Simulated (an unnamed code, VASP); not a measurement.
What PBE and PBE0 cost for PdAl2

The system is a crystal of composition PdAl2. A run at the PBE0 level (3 atoms, 2×2×2 k mesh) took 92 s in VASP, with 1 MPI rank on an Intel Xeon Platinum 8259CL (Cascade Lake).

Cell: 3 atoms, space group Fm-3m, edges of 4.171 Å, angles of 60°, 17.11 Å³ per atom. Single points, computed with VASP 6.6.1. Settings: plane waves to 520 eV with PAW (Al, Pd); no spin polarisation.

Method  k mesh  Gap (eV)  Pressure (GPa)  Wall time  Hardware                                                 Notes
PBE     4×4×4   none      2.8             8.9 s      1 MPI rank, Intel Xeon Platinum 8259CL (Cascade Lake)
r²SCAN  7×7×7   none      0.2             40 s       1 MPI rank, Intel Xeon Platinum 8488C (Sapphire Rapids)
HSEsol  4×4×4   none      −1.6            20 min     1 MPI rank, Intel Xeon Platinum 8488C (Sapphire Rapids)  PRECFOCK = Fast; also bands on a path
PBE0    2×2×2   none      −4.0            92 s       1 MPI rank, Intel Xeon Platinum 8259CL (Cascade Lake)

No ratio to PBE is drawn for r²SCAN, HSEsol or PBE0, since the runs differ in hardware or settings. The times of r²SCAN, HSEsol and PBE0 include a first step with PBE, which took 9.3 s, 4.1 s and 4.8 s.

The starting cell is the same as above. Relaxations of cell and atoms, computed with the unnamed code. Settings: an 8×8×8 k mesh; no spin polarisation. Each one ran with 2 threads of an AMD EPYC 7R43 (Zen 3).

Method  Basis        Relaxed volume (Å³/atom)  Gap (eV)
PBE     PAW, 420 eV  17.50                     none
r²SCAN  PAW, 500 eV  17.14                     none

Each step of the PBE0 run was launched with:
    mpirun -np 1 vasp_std > vasp.out

Times are wall-clock times, each measured once on a shared host, where other jobs can slow it. The 2×2×2 and 4×4×4 meshes are coarse, and a denser one would cost more. The results hold for the settings shown, and need not be converged.
